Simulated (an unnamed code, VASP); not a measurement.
# How long does r²SCAN take for CsHgI3?

The system is a crystal of composition CsHgI3. A relaxation of cell and atoms at the r²SCAN+rVV10 level (10 atoms, 4×4×4 k mesh) finished in 6.2 min in the unnamed code, on 4 threads of an Arm Neoverse V1.

Starting cell: 10 atoms, space group R-3, edges of 9.290 Å, angles of 51.7°, 45.68 Å³ per atom. Relaxation of cell and atoms, computed with the unnamed code. Settings: plane waves to 500 eV with PAW; a 4×4×4 k mesh; no spin polarisation. r²SCAN+rVV10 took 6.2 min on 4 threads of an Arm Neoverse V1. Result: relaxed volume 44.64 Å³/atom, gap 1.39 eV.

The cell is the same as at the start above. Single point with forces, stress and fields on a grid, computed with VASP 6.6.1. Settings: plane waves to 500 eV with PAW (Cs_sv, Hg, I); a 4×4×4 k mesh; no spin polarisation; PBEsol. Result: gap 1.21 eV, pressure 0.1 GPa, largest force 0.021 eV/Å.

The r²SCAN+rVV10 run was launched with `dft run input.yaml --threads 4 --pin off --max-ram 4608MiB --backend cpu --events-out ev --progress --plain --runs-dir out`.

Each time is the wall time of a single run on a host shared with other jobs, which makes it rough. The times of the unnamed code are those of a development build of December 2026. Gaps are read on the k mesh, which can miss the band edges. The results hold for the settings shown, and need not be converged.
